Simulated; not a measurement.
# How long does MP2 take for MnNCl4?

MnNCl4 has 6 atoms, and is taken here with a charge of −2 and with spin multiplicity 3, which need not be its ground state. A run at the MP2/def2-TZVPD level (269 basis functions) took 17 s, on 4 threads of an Arm Neoverse V1, building on an earlier run. Every run below took under a minute.

Neighbour distances: Mn–Cl 2.37 to 2.51 Å, Mn–N 1.58 Å. Single points, run with an electronic-structure code. Settings: unrestricted; no search from other starts; started from an earlier run. Hardware for each run: 4 threads of an Arm Neoverse V1.

| Method | Basis | Energy (hartree) | Correlation energy (hartree) | Wall time | Notes |
| --- | --- | --- | --- | --- | --- |
| LDA | def2-TZVPD (269 functions) | −3038.13625 | – | 5.0 s |  |
| PBE-D4 | def2-TZVPD (269 functions) | −3045.82365 | – | 10 s |  |
| r²SCAN-D4 | def2-TZVPD (269 functions) | −3046.68149 | – | 23 s |  |
| HF | STO-3G (59 functions) | −3009.83176 | – | 0.80 s |  |
| HSE06-D4 | def2-TZVPD (269 functions) | −3045.89310 | – | 26 s |  |
| LC-ωPBE | def2-TZVPD (269 functions) | −3046.07096 | – | 14 s |  |
| PBE0-D4 | def2-TZVPD (269 functions) | −3045.93351 | – | 26 s |  |
| MP2 | def2-TZVPD (269 functions) | −3043.78993 | −1.33391 | 17 s | 26 frozen orbitals |

No ratio to PBE-D4/def2-TZVPD is drawn for the higher levels, because of a start from an earlier run. The highest filled level lies above zero in at least one run, where the extra charge is then held only by the finite basis. ⟨S²⟩ of the unrestricted determinant reaches 4.29, against 2.00 for a pure spin state.

The MP2/def2-TZVPD run was launched with `dft run in.yaml --threads 4 --pin off --events-out ev --progress --plain --max-ram 8704MiB`.

Times are wall-clock times, each measured once on a host shared with other jobs, which makes it rough. The times of the program are those of a development build of December 2026. Results belong to these settings; their convergence is not shown here.
